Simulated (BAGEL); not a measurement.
# The cost of calculations on C3H4NS

C3H4NS (SMILES CS[c+]1cn1) has 9 atoms, and is taken here with a charge of +1 and with spin multiplicity 1. A run at the B3LYP/cc-pVDZ level (94 basis functions) finished in 14 s in BAGEL, on 1 thread of an Intel Xeon 6975P-C (Granite Rapids). Every run below took under a minute.

Neighbour distances: C–S 1.62 to 1.81 Å, C–N 1.29 to 1.40 Å, C–C 1.40 Å, C–H 1.07 to 1.09 Å. Single points, run with BAGEL 1.2.2. Settings: cc-pVDZ (94 functions); density fitting with qzvpp-jkfit. Hardware for each run: 1 thread of an Intel Xeon 6975P-C (Granite Rapids).

| Method | Energy (hartree) | HOMO–LUMO gap (eV) | Wall time |
| --- | --- | --- | --- |
| HF | −567.57665 | 13.28 | 2.0 s |
| B3LYP | −569.31764 | 6.05 | 14 s |
| PBE0 | −568.96563 | 6.52 | 9.6 s |

No ratio to HF is drawn for B3LYP or PBE0, because of a very short run.

The B3LYP run was launched with `BAGEL_NUM_THREADS=1 BAGEL job.json > job.out`.

Each time is the wall time of a single run on a shared host, where other jobs can slow it. Results belong to these settings; their convergence is not shown here.
